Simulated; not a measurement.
# CH4TeZn at 2 levels of theory: results, times and hardware

CH4TeZn has 7 atoms, and is taken here as neutral and with spin multiplicity 1. A run at the r²SCAN-D4/def2-SVP level (91 basis functions) needed 1.9 s, on 2 threads of an Arm Neoverse V2. Every run below took under ten seconds.

Neighbour distances: Zn–Te 2.76 Å, C–Te 2.15 Å, Te–H 1.71 Å, C–H 1.08 to 1.09 Å. Single points, run with an electronic-structure code. Hardware for each run: 2 threads of an Arm Neoverse V2.

| Method | Basis | Energy (hartree) | Wall time | Notes |
| --- | --- | --- | --- | --- |
| r²SCAN-D4 | def2-SVP (91 functions) | −2087.66180 | 1.9 s | no search from other starts; core potential |
| HF | STO-3G (54 functions) | −8344.01245 | 5.4 s |  |

No ratio is drawn from the two times, since the runs differ in settings.

The r²SCAN-D4/def2-SVP run was launched with `dft run input.yaml --threads 2 --pin off --max-ram 4350MiB --events-out events.jsonl --progress --plain --runs-dir runs`.

Each time is the wall time of a single run on a shared host, where other jobs can slow it. The times of the program are those of a development build of December 2026. Unless noted, its times include a search for a lower state from other starts. Results belong to these settings; their convergence is not shown here.
